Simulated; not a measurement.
# The cost of calculations on SbTe4

SbTe4 has 5 atoms, and is taken here as neutral and with spin multiplicity 2. A run at the CCSD(T)/def2-SVP level (130 basis functions) finished in 2.2 min, on 4 threads of an Intel Xeon 6975P-C (Granite Rapids), building on an earlier run. Every run below took under five minutes.

Neighbour distances: Te–Te 2.73 Å, Sb–Te 2.60 to 3.02 Å. Single points, run with an electronic-structure code. Settings: unrestricted; no search from other starts; core potential; started from an earlier run. Hardware for each run: 4 threads of an Intel Xeon 6975P-C (Granite Rapids).

| Method | Basis | Energy (hartree) | Correlation energy (hartree) | Dipole (D) | Wall time | Notes |
| --- | --- | --- | --- | --- | --- | --- |
| PBE-D4 | def2-TZVP (250 functions) | −1312.50071 | – | 2.75 | 5.5 s | also forces |
| r²SCAN-D4 | def2-TZVP (250 functions) | −1313.01731 | – | – | 10 s |  |
| B3LYP-D4 | def2-TZVP (250 functions) | −1312.94798 | – | – | 14 s |  |
| BHLYP-D4 | def2-TZVP (250 functions) | −1312.20550 | – | – | 15 s |  |
| PBE0-D4 | def2-TZVP (250 functions) | −1312.55793 | – | – | 17 s |  |
| CCSD(T) | def2-SVP (130 functions) | −1307.95981 | −0.64170 | – | 2.2 min | 20 frozen orbitals |

No ratio to PBE-D4/def2-TZVP is drawn for the higher levels, since the runs differ in settings.

The CCSD(T)/def2-SVP run was launched with `dft run in.yaml --threads 4 --pin off --events-out ev --progress --plain --max-ram 8704MiB`.

Times are wall-clock times, each measured once on a shared host, where other jobs can slow it. The program was a development build of December 2026, and later builds may differ in speed. The results hold for the settings shown, and need not be converged.
